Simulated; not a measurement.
# What PBE and CCSD(T) cost for C3H2

C3H2 has 5 atoms, and is taken here as neutral and with spin multiplicity 1. A run at the CCSD(T)/def2-TZVPP level (121 basis functions) took 1.2 s, on 4 threads of an AMD EPYC 9B45 (Zen 5), building on an earlier run. Every run below took under ten seconds.

Neighbour distances: C–C 1.29 Å, C–H 1.08 Å. Single points, run with an electronic-structure code. Settings: no search from other starts; started from an earlier run. Hardware for each run: 4 threads of an AMD EPYC 9B45 (Zen 5).

| Method | Basis | Energy (hartree) | Correlation energy (hartree) | HOMO–LUMO gap (eV) | Dipole (D) | Wall time | Notes |
| --- | --- | --- | --- | --- | --- | --- | --- |
| PBE-D4 | def2-TZVP (105 functions) | −115.20895 | – | 0.61 | 2.26 | 0.25 s | also forces |
| r²SCAN-D4 | def2-TZVP (105 functions) | −115.28568 | – | 1.07 | – | 0.35 s |  |
| HF | def2-TZVP (105 functions) | −114.61126 | – | 9.89 | – | 0.15 s |  |
| BHLYP-D4 | def2-TZVP (105 functions) | −115.28456 | – | 5.18 | – | 0.25 s |  |
| PBE0-D4 | def2-TZVP (105 functions) | −115.20770 | – | 2.82 | – | 0.25 s |  |
| CCSD(T) | def2-TZVPP (121 functions) | −115.09507 | −0.48300 | – | – | 1.2 s | 3 frozen orbitals |

No ratio to PBE-D4/def2-TZVP is drawn for the higher levels, since the runs differ in settings.

The CCSD(T)/def2-TZVPP run was launched with `dft run in.yaml --threads 4 --pin off --events-out ev --progress --plain --max-ram 3916MiB`.

Each time is the wall time of a single run on a shared host, where other jobs can slow it. The program was a development build of December 2026, and later builds may differ in speed. Results belong to these settings; their convergence is not shown here.
